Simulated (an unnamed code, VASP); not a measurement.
# How long does HSE06 take for C64N?

The system is a supercell of composition C64N with a charge of +1 per cell. A run at the HSE06 level (65 atoms, 1×1×1 shifted k mesh) took 10 s in the unnamed code, on one NVIDIA GB300 GPU and 8 threads of an Arm Neoverse V2.

Cell: 65 atoms, edges of 7.108 Å, angles of 90°, 5.52 Å³ per atom. Single points with forces, populations and analysis of states, computed with the unnamed code. Settings: a 1×1×1 shifted k mesh; no spin polarisation; symmetry off. Each one ran with one NVIDIA GB300 GPU and 8 threads of an Arm Neoverse V2.

| Method | Basis | Gap (eV) | Largest force (eV/Å) | Wall time |
| --- | --- | --- | --- | --- |
| r²SCAN | PAW, 500 eV | 1.15 | 0.680 | 3.5 s |
| HSE06 | PAW, 420 eV | 2.17 | 0.653 | 10 s |

No cost ratio is given, since the runs differ in settings. The forces show that the atoms are well away from equilibrium.

The cell is the same as above. Single points with forces and stress, computed with VASP 6.6.1. Settings: plane waves to 520 eV with PAW (C, N); a 1×1×1 shifted k mesh; no spin polarisation; symmetry off. Hardware for each run: 1 MPI rank on an Intel Xeon Platinum 8259CL (Cascade Lake).

| Method | Largest force (eV/Å) | Notes |
| --- | --- | --- |
| PBEsol | 0.869 |  |
| r²SCAN | 0.895 | also fields on a grid |

The forces show that the atoms are well away from equilibrium. r²SCAN includes a first step with PBE.

The HSE06 run was launched with `dft run in.yaml --threads 8 --pin off --max-ram 76000MiB --runs-dir r --events-out ev --progress --plain --backend cuda --devices 0,`.

Times are wall-clock times, each measured once on a host shared with other jobs, which makes it rough. Other jobs may have used the GPU too. The unnamed code was a development build of December 2026, and later builds may differ in speed. Gaps lie between the cell's highest filled and lowest empty level on the k mesh. The 1×1×1 mesh is coarse, and a denser one would cost more. The results hold for the settings shown, and need not be converged.
